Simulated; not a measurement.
# What LDA and r²SCANh cost for SiH2ClF

SiH2ClF has 5 atoms, and is taken here as neutral and with spin multiplicity 1. A geometry optimisation at the r²SCANh-D4/def2-SVP level (60 basis functions) needed 13 s, on 2 threads of an AMD EPYC 9R45 (Zen 5). Every run below took under a minute.

Neighbour distances at the start: Si–Cl 2.09 Å, Si–H 1.53 Å, F–H 0.92 Å. No bond of normal length joins SiHCl and HF, which come within 2.66 Å. Geometry optimisation, computed with an electronic-structure code. Settings: def2-SVP (60 functions). r²SCANh-D4 took 13 s on 2 threads of an AMD EPYC 9R45 (Zen 5). Result: energy −850.30394 hartree, dipole 1.18 D.

Neighbour distances at the start: Si–Cl 2.08 Å, Si–H 1.55 Å, F–H 0.94 Å. No bond of normal length joins SiHCl and HF, which come within 2.66 Å. Geometry optimisation, run with an electronic-structure code. Settings: def2-SVP (60 functions). LDA took 6.2 s on 1 thread of an Arm Neoverse V1. Result: energy −847.10348 hartree, dipole 2.39 D.

The r²SCANh-D4 run was launched with `dft run input.yaml --threads 2 --pin off --max-ram 3072MiB --backend cpu --events-out ev --progress --plain --runs-dir out`.

Times are wall-clock times, each measured once on a host shared with other jobs, which makes it rough. The times of the program are those of a development build of December 2026. Unless noted, its times include a search for a lower state from other starts. Results belong to these settings; their convergence is not shown here.
